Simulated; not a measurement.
What PBE and PBE0 cost for C12H5F3S5

C12H5F3S5 has 25 atoms, and is taken here with a charge of −1 and with spin multiplicity 2. A run at the PBE0-D4/def2-TZVP level (680 basis functions) took 16 s, on one NVIDIA H100 GPU and 2 threads of an AMD EPYC 7R13 (Zen 3).

Neighbour distances include: C–S 1.73 to 1.75 Å, C–F 1.34 Å, C–C 1.38 to 1.44 Å, S–H 1.35 to 1.36 Å. Single points, computed with an electronic-structure code. Settings: def2-TZVP (680 functions); unrestricted; no search from other starts; density fitting. Hardware for each run: one NVIDIA H100 GPU and 2 threads of an AMD EPYC 7R13 (Zen 3).

Method        Energy (hartree)  Wall time  Notes
PBE-D4        −2749.50877       17 s       started from an earlier run
CAM-B3LYP-D4  −2750.89011       15 s       started from an earlier run
PBE0-D4       −2749.66840       16 s

No ratio to PBE-D4 is drawn for CAM-B3LYP-D4 or PBE0-D4, because of different settings or a start from an earlier run. The highest filled level lies above zero in at least one run, where the extra charge is then held only by the finite basis. A busy host probably lengthened the runs of PBE-D4, CAM-B3LYP-D4 and PBE0-D4.

The starting geometry is the same as above. Geometry optimisation, computed with an electronic-structure code. Settings: def2-SVP (325 functions); unrestricted; no search from other starts. r²SCAN-D4 took 1.9 min on one NVIDIA H100 GPU and 2 threads of an AMD EPYC 7R13 (Zen 3). Result: energy −2749.10504 hartree.

The highest filled level lies above zero in at least one run, where the extra charge is then held only by the finite basis.

The PBE0-D4/def2-TZVP run was launched with:
    dft run in.yaml --threads 2 --pin off --events-out ev --progress --plain --max-ram 32768MiB --backend cuda --devices 0, --max-vram 18GiB

Each time is the wall time of a single run on a host shared with other jobs, which makes it rough. Other jobs may have used the GPU too. The times of the program are those of a development build of December 2026. Results belong to these settings; their convergence is not shown here.
